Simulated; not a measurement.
# How long does CCSD(T) take for C3H11FSi?

C3H11FSi has 16 atoms, and is taken here as neutral and with spin multiplicity 1. A run at the CCSD(T)/def2-TZVPP level (320 basis functions) finished in 5.1 min, on 8 threads of an Intel Xeon at 2.5 GHz.

Neighbour distances: Si–F 1.61 Å, Si–C 1.86 Å, Si–H 1.49 Å, C–H 1.09 Å. No bond of normal length joins C2H7FSi and CH4, which come within 2.64 Å. The geometry need not be a minimum. Single points, computed with an electronic-structure code. Hardware for each run: 8 threads of an Intel Xeon at 2.5 GHz.

| Method | Basis | Energy (hartree) | Correlation energy (hartree) | HOMO–LUMO gap (eV) | Wall time | Notes |
| --- | --- | --- | --- | --- | --- | --- |
| BLYP-D4 | def2-TZVPP (320 functions) | −510.39154 | – | – | 4.2 s |  |
| PBE-D4 | def2-TZVPP (320 functions) | −510.04193 | – | – | 3.8 s |  |
| B97M-V | def2-TZVPP (320 functions) | −510.36341 | – | – | 11 s |  |
| r²SCAN-D4 | def2-TZVPP (320 functions) | −510.32324 | – | – | 6.0 s |  |
| HF | STO-3G (40 functions) | −502.31066 | – | – | 0.45 s |  |
| B3LYP-D4 | def2-TZVPP (320 functions) | −510.52112 | – | – | 5.5 s |  |
| PBE0-D4 | def2-TZVPP (320 functions) | −510.10054 | – | 9.91 | 6.5 s |  |
| ωB97M-V | def2-TZVPP (320 functions) | −510.33160 | – | – | 12 s |  |
| PBE-QIDH | def2-TZVPP (320 functions) | −509.98643 | – | – | 10 s | 9 frozen orbitals |
| MP2 | def2-QZVPP (628 functions) | −509.60009 | −1.00102 | – | 46 s | 9 frozen orbitals |
| RPA@PBE | def2-TZVPP (320 functions) | −510.10362 | −1.58012 | – | 10 s | 9 frozen orbitals |
| CCSD(T) | def2-TZVPP (320 functions) | −509.60459 | −1.02577 | – | 5.1 min | 9 frozen orbitals |

With matching settings and hardware, PBE-QIDH/def2-TZVPP took about 2.6 times as long as PBE-D4/def2-TZVPP, RPA@PBE/def2-TZVPP about 2.6 times and CCSD(T)/def2-TZVPP about 80 times. No ratio to PBE-D4/def2-TZVPP is drawn for MP2/def2-QZVPP, since the runs differ in settings.

The CCSD(T)/def2-TZVPP run was launched with `dft run in.yaml --threads 8 --pin off --events-out ev --progress --plain --max-ram 19148MiB`.

Each time is the wall time of a single run on a shared host, where other jobs can slow it. The program was a development build of December 2026, and later builds may differ in speed. Unless noted, its times include a search for a lower state from other starts. Results belong to these settings; their convergence is not shown here.
